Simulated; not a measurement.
# Timings for Si23BiHO48: PBEsol and HSE06

The system is a supercell of composition Si23BiHO48. A run at the HSE06 level (73 atoms, 1×1×1 shifted k mesh) finished in 41 s, on one NVIDIA H100 GPU and 2 threads of an AMD EPYC 7R13 (Zen 3). Every run below took under five minutes.

Cell: 73 atoms, edges of 9.902, 9.902 and 10.886 Å, angles of 90°, 90° and 120°, 12.66 Å³ per atom. Single point with forces, populations and analysis of states, computed with an electronic-structure code. Settings: plane waves to 420 eV with PAW; a 1×1×1 shifted k mesh; no spin polarisation; symmetry off. HSE06 took 41 s on one NVIDIA H100 GPU and 2 threads of an AMD EPYC 7R13 (Zen 3). Result: gap 6.39 eV, largest force 0.719 eV/Å.

The forces show that the atoms are well away from equilibrium.

Starting cell: 73 atoms, edges of 9.902, 9.902 and 10.886 Å, angles of 90°, 90° and 120°, 12.66 Å³ per atom. Its atoms' positions may differ from those above. Relaxation of the atoms, run with an electronic-structure code. Further output: populations. Settings: plane waves to 420 eV with PAW; a 1×1×1 shifted k mesh; no spin polarisation; symmetry off. PBEsol took 73 s on one NVIDIA H100 GPU and 2 threads of an AMD EPYC 7R13 (Zen 3). Result: gap 4.96 eV.

The HSE06 run was launched with `dft run in.yaml --threads 2 --pin off --max-ram 19000MiB --runs-dir r --events-out ev --progress --plain --backend cuda --devices 0, --max-vram 18GiB`.

Times are wall-clock times, each measured once on a shared host, where other jobs can slow it. Other jobs may have used the GPU too. The program was a development build of December 2026, and later builds may differ in speed. Gaps lie between the cell's highest filled and lowest empty level on the k mesh. The 1×1×1 mesh is coarse, and a denser one would cost more. Results belong to these settings; their convergence is not shown here.
